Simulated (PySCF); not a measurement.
What TPSS and CAM-B3LYP cost for C2O4Pb

C2O4Pb has 7 atoms, and is taken here with a charge of +2 and with spin multiplicity 1. A run at the CAM-B3LYP level (110 basis functions) finished in 6.4 s in PySCF, on 2 threads of an Arm Neoverse V2, building on an earlier run.

Neighbour distances: Pb–O 2.38 Å, C–O 1.13 to 1.19 Å. Single points with forces, computed with PySCF 2.14.0. Settings: Pb def2-SVP with ECP60, O def2-SVP, C def2-SVP (110 functions); density fitting; started from an earlier run. Each one ran with 2 threads of an Arm Neoverse V2.

Method     Energy (hartree)  HOMO–LUMO gap (eV)  Wall time
TPSS       −569.07983        4.15                7.2 s
CAM-B3LYP  −568.90869        8.58                6.4 s

No cost ratio is given, because of a start from an earlier run.

The CAM-B3LYP run was launched with:
    OMP_NUM_THREADS=2 python run.py

Times are wall-clock times, each measured once on a host shared with other jobs, which makes it rough. The results hold for the settings shown, and need not be converged.
